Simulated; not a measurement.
What PBE and r²SCAN cost for VN

The system is a crystal of composition VN. A relaxation of cell and atoms at the r²SCAN level (2 atoms, 24×24×20 k mesh) needed 2.5 min, on 1 thread of an Arm Neoverse V1. Every run below took under five minutes.

Starting cell: 2 atoms, space group P-6m2, edges of 2.734, 2.734 and 2.641 Å, angles of 90°, 90° and 120°, 8.55 Å³ per atom. Relaxations of cell and atoms, run with an electronic-structure code. Settings: no spin polarisation.

Method  Basis        k mesh    Relaxed volume (Å³/atom)  Gap (eV)  Wall time  Hardware                                                Notes
PBE     PAW, 420 eV  24×24×20  8.60                      none      2.5 min    1 thread, Intel Xeon Platinum 8259CL (Cascade Lake)     also fields on a grid
PBEsol  PAW, 420 eV  12×12×8   8.34                      none      61 s       1 thread, Intel Xeon at 2.5 GHz (Skylake/Cascade Lake)
r²SCAN  PAW, 500 eV  24×24×20  8.48                      none      2.5 min    1 thread, Arm Neoverse V1

No ratio to PBE is drawn for r²SCAN, since the runs differ in hardware and settings. A busy host probably lengthened the run of PBEsol.

The r²SCAN run was launched with:
    dft run input.yaml --threads 1 --pin off --max-ram 2560MiB --backend cpu --events-out ev --progress --plain --runs-dir out

Each time is the wall time of a single run on a host shared with other jobs, which makes it rough. The times of the program are those of a development build of December 2026. The results hold for the settings shown, and need not be converged.
